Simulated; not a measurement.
# The cost of calculations on Mg2OsH6

The system is a crystal of composition Mg2OsH6. A relaxation of cell and atoms at the r²SCAN level (9 atoms, 6×6×6 k mesh) finished in 8.3 s, on 1 thread of an AMD EPYC 9R45 (Zen 5).

Starting cell: 9 atoms, space group Fm-3m, edges of 4.692 Å, angles of 60°, 8.11 Å³ per atom. Relaxations of cell and atoms, run with an electronic-structure code. Settings: a 6×6×6 k mesh; no spin polarisation.

| Method | Basis | Relaxed volume (Å³/atom) | Gap (eV) | Wall time | Hardware |
| --- | --- | --- | --- | --- | --- |
| PBE | PAW, 420 eV | 8.28 | 3.32 | 3.2 s | 1 thread, AMD EPYC 9R45 (Zen 5) |
| PBEsol | PAW, 420 eV | 8.05 | 3.26 | 3.2 s | 4 threads, Arm Neoverse V1 |
| r²SCAN | PAW, 500 eV | 8.15 | 3.83 | 8.3 s | 1 thread, AMD EPYC 9R45 (Zen 5) |

No ratio to PBE is drawn for r²SCAN, since the runs differ in settings.

The r²SCAN run was launched with `dft run input.yaml --threads 1 --pin off --max-ram 2560MiB --backend cpu --events-out ev --progress --plain --runs-dir out`.

Each time is the wall time of a single run on a host shared with other jobs, which makes it rough. The program was a development build of December 2026, and later builds may differ in speed. Gaps are read on the k mesh, which can miss the band edges. The results hold for the settings shown, and need not be converged.
